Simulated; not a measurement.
# Si4H4 at 6 levels of theory: results, times and hardware

Si4H4 has 8 atoms, and is taken here as neutral and with spin multiplicity 1. A run at the CCSD(T)/def2-TZVPP level (224 basis functions) finished in 15 s, on 4 threads of an Intel Xeon 6975P-C (Granite Rapids), building on an earlier run.

Neighbour distances: Si–Si 2.32 to 2.47 Å, Si–H 1.51 to 1.77 Å. Single points, run with an electronic-structure code. Settings: no search from other starts; started from an earlier run. Each one ran with 4 threads of an Intel Xeon 6975P-C (Granite Rapids).
- PBE-D4 (def2-TZVP, 172 functions; also forces): 1.3 s; energy −1159.73720 hartree, HOMO–LUMO gap 1.98 eV, dipole 1.00 D
- B97M-V (def2-TZVP, 172 functions): 2.5 s; energy −1160.02663 hartree, HOMO–LUMO gap 2.25 eV
- r²SCAN-D4 (def2-TZVP, 172 functions): 1.9 s; energy −1160.20557 hartree, HOMO–LUMO gap 2.17 eV
- PBE0-D4 (def2-TZVP, 172 functions): 1.5 s; energy −1159.83348 hartree, HOMO–LUMO gap 3.39 eV
- B2PLYP (def2-TZVP, 172 functions; 20 frozen orbitals): 2.6 s; energy −1159.80669 hartree
- CCSD(T) (def2-TZVPP, 224 functions; 20 frozen orbitals): 15 s; energy −1158.50887 hartree, correlation energy −0.55923 hartree

No ratio to PBE-D4/def2-TZVP is drawn for the higher levels, since the runs differ in settings.

The CCSD(T)/def2-TZVPP run was launched with `dft run in.yaml --threads 4 --pin off --events-out ev --progress --plain --max-ram 4787MiB`.

Times are wall-clock times, each measured once on a host shared with other jobs, which makes it rough. The times of the program are those of a development build of December 2026. The results hold for the settings shown, and need not be converged.
